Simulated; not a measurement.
# C2HLiN: results and run times by method

C2HLiN (SMILES [Li][CH+]C#N) has 5 atoms, and is taken here with a charge of +1 and with spin multiplicity 1. A run at the CCSD(T)/def2-TZVPP level (126 basis functions) finished in 31 s, on 1 thread of an AMD EPYC (Zen 3).

Neighbour distances: C–N 1.17 Å, C–C 1.35 Å, Li–C 2.18 Å, C–H 1.09 Å. Single points, run with an electronic-structure code. Each one ran with 1 thread of an AMD EPYC (Zen 3).

| Method | Basis | Energy (hartree) | Wall time | Notes |
| --- | --- | --- | --- | --- |
| r²SCAN-D4 | def2-SVP (56 functions) | −138.53183 | 3.3 s | no search from other starts |
| HF | STO-3G (21 functions) | −136.16187 | 0.82 s |  |

No ratio is drawn from the two times, since the runs differ in settings.

Another geometry was used too. Neighbour distances: C–N 1.18 Å, C–C 1.37 Å, Li–C 2.17 Å, C–H 1.10 Å. Single point, computed with an electronic-structure code. Settings: def2-TZVPP (126 functions). CCSD(T) (3 frozen orbitals) took 31 s on 1 thread of an AMD EPYC (Zen 3). Result: energy −138.48595 hartree, correlation energy −0.54050 hartree.

The CCSD(T)/def2-TZVPP run was launched with `dft run input.yaml --threads 1 --pin off --max-ram 2610MiB --events-out events.jsonl --progress --plain --runs-dir runs`.

Each time is the wall time of a single run on a shared host, where other jobs can slow it. The program was a development build of December 2026, and later builds may differ in speed. Unless noted, its times include a search for a lower state from other starts. Results belong to these settings; their convergence is not shown here.
